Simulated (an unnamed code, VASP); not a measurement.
The cost of calculations on GaAlN2

The system is a crystal of composition GaAlN2. A run at the G₀W₀@PBE level (4 atoms, 4×4×4 k mesh) needed 5.0 min in VASP, with 1 MPI rank on an Intel Xeon.

Cell: 4 atoms, space group P4/mmm, edges of 2.923, 2.923 and 4.137 Å, angles of 90°, 8.83 Å³ per atom. Single points, computed with VASP 6.6.1. Settings: no spin polarisation.

Method       Basis                               k mesh  Gap (eV)  Pressure (GPa)  Wall time  Hardware                                 Notes
PBE          PAW (Al, Ga_d, N), 600 eV           4×4×4   1.15      7.4             11 s       1 MPI rank, Intel Xeon                   also forces and stress
r²SCAN       PAW (Al, Ga_d, N), 660 eV           4×4×4   1.70      0.4             39 s       1 MPI rank, Intel Xeon                   also forces and stress
HSE06        PAW (Al, Ga_d, N), 520 eV           4×4×4   2.52      −1.0            17 min     1 MPI rank, Intel Xeon                   also forces and stress
HSE06        PAW (Al, Ga_d, N), 520 eV           6×6×4   2.54      −0.9            54 min     1 MPI rank, Intel Xeon (Emerald Rapids)  also forces and stress
PBE0         PAW (Al, Ga_d, N), 520 eV           6×6×4   3.26      −1.0            65 min     1 MPI rank, AMD EPYC (Zen 5)             also forces and stress
G₀W₀@LDA     PAW (Al_GW, Ga_d_GW, N_GW), 500 eV  4×4×4   2.32      –               6.0 min    1 MPI rank, Intel Xeon                   145 bands; screening to 140 eV; PRECFOCK = Fast
G₀W₀@PBE     PAW (Al_GW, Ga_d_GW, N_GW), 500 eV  4×4×4   2.32      –               5.0 min    1 MPI rank, Intel Xeon                   145 bands; screening to 140 eV; PRECFOCK = Fast
G₀W₀@r²SCAN  PAW (Al_GW, Ga_d_GW, N_GW), 500 eV  4×4×4   2.61      –               18 min     1 MPI rank, AMD EPYC (Zen 3)             145 bands; screening to 140 eV; PRECFOCK = Fast

No ratio to PBE is drawn for the higher levels, since the runs differ in hardware or settings. The 2.32 eV of G₀W₀@LDA is a quasiparticle gap; its starting point has 0.96 eV. The times of r²SCAN, HSE06 (4×4×4 mesh), HSE06 (6×6×4 mesh) and PBE0 include a first step with PBE, which took 11 s, 7.4 s, 11 s and 13 s. Of the 18 min for G₀W₀@r²SCAN, the GW step itself took 13 min.

The cell is the same as above. Single points, computed with the unnamed code. Settings: no spin polarisation.

Method    Basis        k mesh  Gap (eV)  Pressure (GPa)  Hardware                          Notes
PBE       PAW, 420 eV  8×8×6   1.18      7.4             2 threads, Arm Neoverse V1        also forces, stress and bands on a path
r²SCAN    PAW, 500 eV  8×8×6   1.75      0.0             2 threads, Arm Neoverse V1        also forces, stress and bands on a path
PBE0      PAW, 420 eV  6×6×4   3.25      −1.6            2 threads, AMD EPYC 7R43 (Zen 3)  also forces, stress and bands on a path
G₀W₀@PBE  PAW, 420 eV  4×4×4   2.15      –               2 threads, Arm Neoverse V1        244 empty bands; screening to 210 eV; contour deformation

No ratio to PBE is drawn for r²SCAN, PBE0 or G₀W₀@PBE, since the runs differ in hardware or settings. The 2.15 eV of G₀W₀@PBE is a quasiparticle gap; its starting point has 1.16 eV.

Starting cell: 4 atoms, space group P4/mmm, edges of 2.952, 2.952 and 4.178 Å, angles of 90°, 9.10 Å³ per atom. Relaxation of cell and atoms, run with VASP 6.6.1. Settings: plane waves to 600 eV with PAW (Al, Ga_d, N); an 8×8×6 k mesh; no spin polarisation. r²SCAN took 4.6 min with 1 MPI rank on an Intel Xeon Platinum 8259CL (Cascade Lake). Result: relaxed volume 8.85 Å³/atom, gap 1.70 eV.

The time of r²SCAN includes a first step with PBE, which took 19 s.

Each step of the G₀W₀@PBE (VASP) run was launched with:
    mpirun -np 1 vasp_std > vasp.out

Each time is the wall time of a single run on a shared host, where other jobs can slow it. The unnamed code was a development build of December 2026. Gaps are read on the k mesh, which can miss the band edges. The results hold for the settings shown, and need not be converged.
